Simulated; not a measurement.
# C5H4BNS: results and run times by method

C5H4BNS (SMILES N#CB1C=CC=C1S) has 12 atoms, and is taken here as neutral and with spin multiplicity 1. A run at the CCSD(T)/def2-SVP level (136 basis functions) finished in 95 s, on 2 threads of an AMD EPYC (Zen 3). Every run below took under five minutes.

Neighbour distances include: C–S 1.73 Å, C–N 1.17 Å, C–C 1.36 to 1.48 Å, B–C 1.53 to 1.63 Å. Single points, computed with an electronic-structure code. Each run used 2 threads of an AMD EPYC (Zen 3).

| Method | Basis | Energy (hartree) | Correlation energy (hartree) | Wall time | Notes |
| --- | --- | --- | --- | --- | --- |
| MP2 | def2-TZVPP (315 functions) | −669.61504 | −1.21861 | 53 s | 12 frozen orbitals |
| CCSD(T) | def2-SVP (136 functions) | −669.04666 | −1.09145 | 95 s | 12 frozen orbitals |

No cost ratio is given, since the runs differ in settings.

Another geometry was used too. Neighbour distances include: C–S 1.75 Å, C–N 1.15 Å, C–C 1.34 to 1.47 Å, B–C 1.51 to 1.61 Å. Single point, run with an electronic-structure code. Settings: def2-SVP (136 functions); no search from other starts. r²SCAN-D4 took 6.0 s on 2 threads of an AMD EPYC (Zen 3). Result: energy −670.16089 hartree, HOMO–LUMO gap 0.97 eV.

The CCSD(T)/def2-SVP run was launched with `dft run input.yaml --threads 2 --pin off --max-ram 5220MiB --events-out events.jsonl --progress --plain --runs-dir runs`.

Times are wall-clock times, each measured once on a host shared with other jobs, which makes it rough. The program was a development build of December 2026, and later builds may differ in speed. Unless noted, its times include a search for a lower state from other starts. Results belong to these settings; their convergence is not shown here.
